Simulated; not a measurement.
# TiSi23O47: results and run times by method

The system is a supercell of composition TiSi23O47. A run at the r²SCAN level (71 atoms, 1×1×1 shifted k mesh) took 7.6 s, on one NVIDIA H100 GPU and 2 threads of an AMD EPYC 7R13 (Zen 3). Every run below took under a minute.

Cell: 71 atoms, edges of 9.902, 9.902 and 10.886 Å, angles of 90°, 90° and 120°, 13.02 Å³ per atom. Single point with forces, populations and analysis of states, computed with an electronic-structure code. Settings: plane waves to 500 eV with PAW; a 1×1×1 shifted k mesh; no spin polarisation; symmetry off. r²SCAN took 7.6 s on one NVIDIA H100 GPU and 2 threads of an AMD EPYC 7R13 (Zen 3). Result: gap 4.63 eV, largest force 0.343 eV/Å.

Starting cell: 71 atoms, edges of 9.902, 9.902 and 10.886 Å, angles of 90°, 90° and 120°, 13.02 Å³ per atom. Its atoms' positions may differ from those above. Relaxation of the atoms, run with an electronic-structure code. Further output: populations. Settings: plane waves to 420 eV with PAW; a 1×1×1 shifted k mesh; no spin polarisation; symmetry off. PBEsol took 17 s on one NVIDIA H100 GPU and 2 threads of an AMD EPYC 7R13 (Zen 3). Result: gap 4.22 eV.

The r²SCAN run was launched with `dft run in.yaml --threads 2 --pin off --max-ram 20900MiB --runs-dir r --events-out ev --progress --plain --backend cuda --devices 0, --max-vram 18GiB`.

Times are wall-clock times, each measured once on a shared host, where other jobs can slow it. Other jobs may have used the GPU too. The times of the program are those of a development build of December 2026. Gaps lie between the cell's highest filled and lowest empty level on the k mesh. The 1×1×1 mesh is coarse, and a denser one would cost more. Results belong to these settings; their convergence is not shown here.
